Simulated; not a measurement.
# The cost of calculations on Zr3S2

The system is a crystal of composition Zr3S2. A run at the r²SCAN level (10 atoms, 6×6×10 k mesh) finished in 38 s, on 1 thread of an Intel Xeon 6975P-C (Granite Rapids). Every run below took under five minutes.

Cell: 10 atoms, space group P4/mbm, edges of 7.153, 7.153 and 3.470 Å, angles of 90°, 17.75 Å³ per atom. Single points with forces and stress, computed with an electronic-structure code. Settings: a 6×6×10 k mesh; no spin polarisation. Hardware for each run: 1 thread of an Intel Xeon 6975P-C (Granite Rapids).
- PBE (plane waves to 420 eV with PAW; also bands on a path, DOS, Bader charges, populations and fields on a grid): 2.1 min; no gap, pressure 0.0 GPa, largest force 0.003 eV/Å
- r²SCAN (plane waves to 500 eV with PAW): 38 s; no gap, pressure −0.2 GPa, largest force 0.057 eV/Å

No cost ratio is given, since the runs differ in settings.

The r²SCAN run was launched with `dft run input.yaml --threads 1 --pin off --max-ram 2560MiB --backend cpu --events-out ev --progress --plain --runs-dir out`.

Times are wall-clock times, each measured once on a host shared with other jobs, which makes it rough. The times of the program are those of a development build of December 2026. Results belong to these settings; their convergence is not shown here.
